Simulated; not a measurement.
What BLYP and CCSD(T) cost for CH5FSiTe

CH5FSiTe (SMILES C[SiH](F)[TeH]) has 9 atoms, and is taken here as neutral and with spin multiplicity 1. A run at the CCSD(T)/def2-TZVPP level (224 basis functions) took 2.2 min, on 4 threads of an Arm Neoverse V2. Every run below took under five minutes.

Neighbour distances include: Si–Te 2.49 Å, Si–F 1.60 Å, Si–C 1.85 Å, Te–H 1.66 Å. Single points, run with an electronic-structure code. Settings: core potential. Hardware for each run: 4 threads of an Arm Neoverse V2.

Method        Basis                       Energy (hartree)  Correlation energy (hartree)  HOMO–LUMO gap (eV)  Dipole (D)  Wall time  Notes
BLYP-D4       def2-TZVPP (224 functions)  −698.56498        –                             4.13                –           1.7 s
revPBE-D4     def2-TZVPP (224 functions)  −698.59553        –                             4.24                –           1.6 s
B97M-V        def2-TZVPP (224 functions)  −698.52335        –                             4.60                –           8.5 s
r²SCAN-D4     def2-TZVPP (224 functions)  −698.65717        –                             4.69                1.77        3.9 s      also forces
CAM-B3LYP-D4  def2-TZVPP (224 functions)  −698.60502        –                             8.29                –           2.8 s
HSE06-D4      def2-TZVPP (224 functions)  −698.37545        –                             5.31                –           2.6 s
PBE0-D4       def2-TZVPP (224 functions)  −698.39096        –                             6.07                –           2.5 s
B2PLYP        def2-TZVPP (224 functions)  −698.25250        –                             –                   –           4.6 s      11 frozen orbitals
MP2           def2-QZVPP (416 functions)  −697.56533        −1.22305                      –                   –           15 s       11 frozen orbitals
RPA@PBE       def2-TZVPP (224 functions)  −697.77542        −1.50387                      –                   –           4.4 s      11 frozen orbitals
CCSD(T)       def2-TZVPP (224 functions)  −697.37787        −1.05349                      –                   –           2.2 min    11 frozen orbitals

With matching settings and hardware, B2PLYP/def2-TZVPP took about 2.7 times as long as BLYP-D4/def2-TZVPP, RPA@PBE/def2-TZVPP about 2.6 times and CCSD(T)/def2-TZVPP about 79 times. No ratio to BLYP-D4/def2-TZVPP is drawn for r²SCAN-D4/def2-TZVPP or MP2/def2-QZVPP, since the runs differ in settings.

The CCSD(T)/def2-TZVPP run was launched with:
    dft run in.yaml --threads 4 --pin off --events-out ev --progress --plain --max-ram 10444MiB

Times are wall-clock times, each measured once on a host shared with other jobs, which makes it rough. The program was a development build of December 2026, and later builds may differ in speed. Unless noted, its times include a search for a lower state from other starts. Results belong to these settings; their convergence is not shown here.
